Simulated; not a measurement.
# AlSiNH3Br: results and run times by method

AlSiNH3Br (SMILES [SiH][NH][AlH][Br]) has 7 atoms, and is taken here as neutral and with spin multiplicity 1. A run at the CCSD(T)/def2-SVP level (97 basis functions) finished in 23 s, on 1 thread of an AMD EPYC (Zen 3). Every run below took under a minute.

Neighbour distances include: Al–Br 2.26 Å, Si–N 1.75 Å, Al–N 1.80 Å, Si–H 1.54 Å. Single points, computed with an electronic-structure code. Each one ran with 1 thread of an AMD EPYC (Zen 3).

| Method | Basis | Energy (hartree) | Correlation energy (hartree) | HOMO–LUMO gap (eV) | Dipole (D) | Wall time | Notes |
| --- | --- | --- | --- | --- | --- | --- | --- |
| PBE0 | def2-TZVPD (207 functions) | −3162.15188 | – | 4.49 | 0.60 | 39 s | also forces |
| MP2 | def2-TZVPP (205 functions) | −3160.25579 | −0.65962 | – | – | 23 s | 20 frozen orbitals |
| CCSD(T) | def2-SVP (97 functions) | −3159.61451 | −0.58813 | – | – | 23 s | 20 frozen orbitals |

No ratio to PBE0/def2-TZVPD is drawn for MP2/def2-TZVPP or CCSD(T)/def2-SVP, since the runs differ in settings.

The CCSD(T)/def2-SVP run was launched with `dft run input.yaml --threads 1 --pin off --max-ram 2610MiB --events-out events.jsonl --progress --plain --runs-dir runs`.

Each time is the wall time of a single run on a host shared with other jobs, which makes it rough. The times of the program are those of a development build of December 2026. Unless noted, its times include a search for a lower state from other starts. The results hold for the settings shown, and need not be converged.
